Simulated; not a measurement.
# The cost of calculations on C4H9BOS

C4H9BOS (SMILES BC1CCC(S)O1) has 16 atoms, and is taken here as neutral and with spin multiplicity 1. A run at the r²SCAN-D4/def2-SVP level (147 basis functions) finished in 6.3 s, on 2 threads of an Intel Xeon at 2.5 GHz (Skylake/Cascade Lake). Every run below took under ten seconds.

Neighbour distances include: C–S 1.87 Å, C–O 1.38 to 1.43 Å, C–C 1.53 to 1.54 Å, B–C 1.57 Å. Single points, computed with an electronic-structure code. Hardware for each run: 2 threads of an Intel Xeon at 2.5 GHz (Skylake/Cascade Lake).
- r²SCAN-D4 (def2-SVP, 147 functions; no search from other starts): 6.3 s; energy −655.57108 hartree, HOMO–LUMO gap 3.65 eV
- HF (STO-3G, 48 functions): 0.88 s; energy −646.25893 hartree

No ratio is drawn from the two times, since the runs differ in settings.

The r²SCAN-D4/def2-SVP run was launched with `dft run input.yaml --threads 2 --pin off --max-ram 5220MiB --events-out events.jsonl --progress --plain --runs-dir runs`.

Each time is the wall time of a single run on a host shared with other jobs, which makes it rough. The times of the program are those of a development build of December 2026. Unless noted, its times include a search for a lower state from other starts. The results hold for the settings shown, and need not be converged.
